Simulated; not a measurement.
CCl2FSi at 8 levels of theory: results, times and hardware

CCl2FSi has 5 atoms, and is taken here as neutral and with spin multiplicity 2. A run at the CCSD(T)/def2-SVP level (82 basis functions) finished in 36 s, on 1 thread of an Intel Xeon Platinum 8488C (Sapphire Rapids). Every run below took under a minute.

Neighbour distances: Si–Cl 2.04 Å, Si–F 1.61 Å, Si–C 1.88 Å. Single points, computed with an electronic-structure code. Settings: def2-SVP (82 functions); unrestricted. Hardware for each run: 1 thread of an Intel Xeon Platinum 8488C (Sapphire Rapids).

Method   Energy (hartree)  Correlation energy (hartree)  Wall time  Notes
PBE      −1346.63166       –                             16 s
r²SCAN   −1347.16394       –                             37 s
HF       −1344.74711       –                             15 s
B3LYP    −1347.34409       –                             17 s
PBE0-D4  −1346.74488       –                             17 s
ωB97M-V  −1347.21235       –                             45 s
MP2      −1345.33739       −0.59028                      17 s       17 frozen orbitals
CCSD(T)  −1345.40159       −0.65447                      36 s       17 frozen orbitals

No ratio to PBE is drawn for the higher levels, because of different settings or searches for a lower state. ⟨S²⟩ of the unrestricted determinant reaches 1.40, against 0.75 for a pure spin state. MP2 gives 90 % of the correlation energy of CCSD(T).

The CCSD(T) run was launched with:
    dft run input.yaml --threads 1 --pin off --max-ram 3480MiB --events-out events.jsonl --progress --plain --runs-dir runs

Each time is the wall time of a single run on a host shared with other jobs, which makes it rough. The times of the program are those of a development build of December 2026. Unless noted, its times include a search for a lower state from other starts. The results hold for the settings shown, and need not be converged.
